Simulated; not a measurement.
The cost of calculations on AlB9

AlB9 has 10 atoms, and is taken here with a charge of +1 and with spin multiplicity 2. A run at the CCSD(T)/def2-SVP level (144 basis functions) finished in 53 s, on 4 threads of an Arm Neoverse V2, building on an earlier run. Every run below took under five minutes.

Neighbour distances: Al–B 2.43 Å, B–B 1.52 to 2.01 Å. Single points, computed with an electronic-structure code. Settings: unrestricted; no search from other starts. Each run used 4 threads of an Arm Neoverse V2.

Method   Basis                      Energy (hartree)  Correlation energy (hartree)  Wall time  Notes
PBE-D4   def2-TZVP (316 functions)  −465.15750        –                             12 s       started from an earlier run
LC-ωPBE  def2-TZVP (316 functions)  −465.23156        –                             27 s       started from an earlier run
PBE0-D4  def2-TZVP (316 functions)  −465.20408        –                             67 s
CCSD(T)  def2-SVP (144 functions)   −464.07540        −0.85493                      53 s       14 frozen orbitals; started from an earlier run

No ratio to PBE-D4/def2-TZVP is drawn for LC-ωPBE/def2-TZVP, PBE0-D4/def2-TZVP or CCSD(T)/def2-SVP, because of different settings or a start from an earlier run.

The CCSD(T)/def2-SVP run was launched with:
    dft run in.yaml --threads 4 --pin off --events-out ev --progress --plain --max-ram 4787MiB

Times are wall-clock times, each measured once on a shared host, where other jobs can slow it. The program was a development build of December 2026, and later builds may differ in speed. The results hold for the settings shown, and need not be converged.
